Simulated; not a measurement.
# The cost of calculations on C2H5BrSi

C2H5BrSi (SMILES Br[SiH]1CC1) has 9 atoms, and is taken here as neutral and with spin multiplicity 1. A run at the CCSD(T)/def2-TZVPP level (222 basis functions) needed 93 s, on 4 threads of an Arm Neoverse V1.

Neighbour distances include: Si–Br 2.21 Å, Si–C 1.83 Å, C–C 1.56 Å, Si–H 1.47 Å. Single points, run with an electronic-structure code. Each one ran with 4 threads of an Arm Neoverse V1.

| Method | Basis | Energy (hartree) | Correlation energy (hartree) | HOMO–LUMO gap (eV) | Dipole (D) | Wall time | Notes |
| --- | --- | --- | --- | --- | --- | --- | --- |
| PBE-D4 | def2-TZVPP (222 functions) | −2942.27708 | – | 4.95 | 1.28 | 2.0 s | also forces |
| r²SCAN-D4 | def2-TZVPP (222 functions) | −2942.83009 | – | 5.53 | 1.34 | 4.2 s | also forces |
| B3LYP-D4 | def2-TZVPP (222 functions) | −2942.98010 | – | 6.59 | 1.27 | 4.0 s | also forces |
| PBE0-D4 | def2-TZVPP (222 functions) | −2942.40792 | – | 7.03 | – | 2.6 s |  |
| ωB97X-V | def2-TZVPP (222 functions) | −2942.61430 | – | 11.48 | – | 6.5 s |  |
| B2PLYP | def2-TZVPP (222 functions) | −2942.33569 | – | – | – | 4.6 s | 16 frozen orbitals |
| MP2 | def2-QZVPP (423 functions) | −2941.18682 | −1.08385 | – | – | 17 s | 16 frozen orbitals |
| CCSD(T) | def2-TZVPP (222 functions) | −2940.84205 | −0.80105 | – | – | 93 s | 16 frozen orbitals |

With matching settings and hardware, r²SCAN-D4/def2-TZVPP took about 2.1 times as long as PBE-D4/def2-TZVPP, and B3LYP-D4/def2-TZVPP about 2.0 times. No ratio to PBE-D4/def2-TZVPP is drawn for the other higher levels, since the runs differ in settings.

The CCSD(T)/def2-TZVPP run was launched with `dft run in.yaml --threads 4 --pin off --events-out ev --progress --plain --max-ram 10444MiB`.

Times are wall-clock times, each measured once on a shared host, where other jobs can slow it. The program was a development build of December 2026, and later builds may differ in speed. Unless noted, its times include a search for a lower state from other starts. Results belong to these settings; their convergence is not shown here.
